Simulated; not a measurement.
# The cost of calculations on AlSiH3SO

AlSiH3SO has 7 atoms, and is taken here as neutral and with spin multiplicity 1. A run at the CCSD(T)/def2-TZVPP level (199 basis functions) took 70 s, on 2 threads of an Arm Neoverse V1.

Neighbour distances include: Al–S 2.20 Å, Al–Si 2.33 Å, Si–O 2.17 Å, S–H 1.35 Å. Single points, run with an electronic-structure code. Settings: def2-TZVPP (199 functions). Each run used 2 threads of an Arm Neoverse V1.

| Method | Energy (hartree) | Correlation energy (hartree) | HOMO–LUMO gap (eV) | Wall time | Notes |
| --- | --- | --- | --- | --- | --- |
| PBE-D4 | −1006.63531 | – | – | 2.8 s |  |
| r²SCAN-D4 | −1007.03655 | – | – | 6.0 s |  |
| B3LYP-D4 | −1007.22780 | – | – | 3.7 s |  |
| PBE0-D4 | −1006.70763 | – | 2.33 | 3.8 s |  |
| ωB97M-V | −1007.07295 | – | – | 14 s |  |
| CCSD(T) | −1005.67217 | −0.67827 | – | 70 s | 16 frozen orbitals |

With matching settings and hardware, r²SCAN-D4 took about 2.2 times as long as PBE-D4, ωB97M-V about 5.1 times and CCSD(T) about 25 times.

The CCSD(T) run was launched with `dft run in.yaml --threads 2 --pin off --events-out ev --progress --plain --max-ram 4352MiB`.

Times are wall-clock times, each measured once on a shared host, where other jobs can slow it. The times of the program are those of a development build of December 2026. Unless noted, its times include a search for a lower state from other starts. Results belong to these settings; their convergence is not shown here.
